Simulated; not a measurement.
# The cost of calculations on NO2

The system is NO2 in a periodic box. A run at the HSE06-D3(BJ) level (3 atoms, 1×1×1 k mesh) took 4.4 s, on one NVIDIA H100 GPU and 2 threads of an AMD EPYC 7R13 (Zen 3). Every run below took under ten seconds.

Cell: 3 atoms, edges of 12.108, 12.608 and 13.108 Å, angles of 90°. Single points, run with an electronic-structure code. Settings: a 1×1×1 k mesh; spin-polarised. Each run used one NVIDIA H100 GPU and 2 threads of an AMD EPYC 7R13 (Zen 3).

| Method | Basis | Gap (eV) | Largest force (eV/Å) | Net moment (μB) | Wall time | Notes |
| --- | --- | --- | --- | --- | --- | --- |
| PBE | PAW, 420 eV | 1.41 | 0.024 | 1.00 | 2.3 s | also forces |
| RPBE | PAW, 420 eV | 1.45 | 0.448 | 1.00 | 2.4 s | also forces |
| r²SCAN | PAW, 500 eV | 2.21 | 0.840 | 1.00 | 6.3 s | also forces |
| HSE06-D3(BJ) | PAW, 420 eV | – | – | 1.00 | 4.4 s |  |

No ratio to PBE is drawn for r²SCAN or HSE06-D3(BJ), since the runs differ in settings.

Each time is the wall time of a single run on a shared host, where other jobs can slow it. Other jobs may have used the GPU too. The program was a development build of December 2026, and later builds may differ in speed. Gaps lie between the cell's highest filled and lowest empty level on the k mesh. Results belong to these settings; their convergence is not shown here.
